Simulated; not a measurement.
# What PBE and r²SCAN cost for CH8B6

CH8B6 has 15 atoms, and is taken here with a charge of −2 and with spin multiplicity 3, which need not be its ground state. A run at the r²SCAN-D4/def2-TZVPD level (331 basis functions) took 3.5 min, on 4 threads of an Intel Xeon at 2.5 GHz, building on an earlier run. Every run below took under five minutes.

Neighbour distances: B–C 1.62 Å, B–B 1.74 Å, C–H 1.11 Å, B–H 1.23 Å. Single points, run with an electronic-structure code. Settings: def2-TZVPD (331 functions); unrestricted; no search from other starts. Each run used 4 threads of an Intel Xeon at 2.5 GHz.
- PBE-D4: 2.5 min; energy −191.69701 hartree
- r²SCAN-D4 (started from an earlier run): 3.5 min; energy −191.86598 hartree

No cost ratio is given, since the runs differ in settings. The highest filled level lies above zero in at least one run, where the extra charge is then held only by the finite basis.

The r²SCAN-D4 run was launched with `dft run in.yaml --threads 4 --pin off --events-out ev --progress --plain --max-ram 4787MiB`.

Times are wall-clock times, each measured once on a shared host, where other jobs can slow it. The times of the program are those of a development build of December 2026. The results hold for the settings shown, and need not be converged.
